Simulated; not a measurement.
How long does HSE06 take for Ga33Sb32?

The system is a supercell of composition Ga33Sb32. A run at the HSE06 level (65 atoms, 1×1×1 shifted k mesh) took 3.8 min, on one NVIDIA H100 GPU and 4 threads of an AMD EPYC 7R13 (Zen 3).

Cell: 65 atoms, edges of 12.227 Å, angles of 90°, 28.12 Å³ per atom. Single point with forces, populations and analysis of states, computed with an electronic-structure code. Settings: plane waves to 420 eV with PAW; a 1×1×1 shifted k mesh; spin-polarised; symmetry off. HSE06 took 3.8 min on one NVIDIA H100 GPU and 4 threads of an AMD EPYC 7R13 (Zen 3). Result: largest force 0.052 eV/Å.

At one k point in this cell, the results of HSE06 may be off.

Starting cell: 65 atoms, edges of 12.227 Å, angles of 90°, 28.12 Å³ per atom. Its atoms' positions may differ from those above. Relaxation of the atoms, run with an electronic-structure code. Further output: populations and fields on a grid. Settings: plane waves to 420 eV with PAW; a 1×1×1 shifted k mesh; spin-polarised; symmetry off. PBEsol took 41 s on one NVIDIA H100 GPU and 4 threads of an AMD EPYC 7R13 (Zen 3). Result: gap 0.03 eV, net moment 0.61 μB.

The HSE06 run was launched with:
    dft run in.yaml --threads 4 --pin off --max-ram 42750MiB --runs-dir r --events-out ev --progress --plain --backend cuda --devices 0, --max-vram 37GiB

Times are wall-clock times, each measured once on a shared host, where other jobs can slow it. Other jobs may have used the GPU too. The times of the program are those of a development build of December 2026. With spin, its times can include a search for a lower state. Gaps lie between the cell's highest filled and lowest empty level on the k mesh. Results belong to these settings; their convergence is not shown here.
